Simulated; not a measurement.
# What r²SCAN and RPA@PBE cost for CHO2S3

CHO2S3 (SMILES O=[SH][O-].S=C=S) has 7 atoms, and is taken here with a charge of −1 and with spin multiplicity 1. A run at the RPA@PBE/def2-SVPD level (155 basis functions) needed 38 s, on 1 thread of an Intel Xeon at 2.5 GHz (Skylake/Cascade Lake).

Neighbour distances: S–O 1.48 to 1.49 Å, C–S 1.55 Å, S–H 1.62 Å. No bond of normal length joins HSO2 and CS2, which come within 3.15 Å. Single points, run with an electronic-structure code. Settings: def2-SVPD (155 functions). Hardware for each run: 1 thread of an Intel Xeon at 2.5 GHz (Skylake/Cascade Lake).
- r²SCAN-D3(BJ): 21 s; energy −1383.06920 hartree
- HSE06-D3(BJ): 20 s; energy −1382.58495 hartree
- MP2 (18 frozen orbitals): 15 s; energy −1381.16776 hartree, correlation energy −0.97282 hartree
- RPA@PBE (18 frozen orbitals): 38 s; energy −1381.60173 hartree, correlation energy −1.49214 hartree

No ratio to r²SCAN-D3(BJ) is drawn for HSE06-D3(BJ), MP2 or RPA@PBE, because of searches for a lower state.

The RPA@PBE run was launched with `dft run input.yaml --threads 1 --pin off --max-ram 2610MiB --events-out events.jsonl --progress --plain --runs-dir runs`.

Times are wall-clock times, each measured once on a shared host, where other jobs can slow it. The times of the program are those of a development build of December 2026. Unless noted, its times include a search for a lower state from other starts. Results belong to these settings; their convergence is not shown here.
